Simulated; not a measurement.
# How long does PBE0 take for CH3GeK?

CH3GeK has 6 atoms, and is taken here as neutral and with spin multiplicity 3, which need not be its ground state. A run at the PBE0/def2-TZVPD level (154 basis functions) needed 12 s, on 2 threads of an Intel Xeon at 2.7 GHz.

Neighbour distances include: K–Ge 3.20 Å, Ge–C 1.88 Å, K–C 2.83 Å, Ge–H 1.69 Å. Single point, computed with an electronic-structure code. Settings: def2-TZVPD (154 functions); unrestricted. PBE0 took 12 s on 2 threads of an Intel Xeon at 2.7 GHz. Result: energy −2716.25842 hartree.

Another geometry was used too. Neighbour distances include: K–Ge 3.21 Å, Ge–C 1.86 Å, K–C 2.84 Å, Ge–H 1.67 Å. Single point, computed with an electronic-structure code. Settings: def2-SVP (85 functions); unrestricted; no search from other starts. r²SCAN-D4 took 4.5 s on 2 threads of an Intel Xeon at 2.7 GHz. Result: energy −2716.29332 hartree.

The PBE0/def2-TZVPD run was launched with `dft run input.yaml --threads 2 --pin off --max-ram 4350MiB --events-out events.jsonl --progress --plain --runs-dir runs`.

Times are wall-clock times, each measured once on a host shared with other jobs, which makes it rough. The program was a development build of December 2026, and later builds may differ in speed. Unless noted, its times include a search for a lower state from other starts. The results hold for the settings shown, and need not be converged.
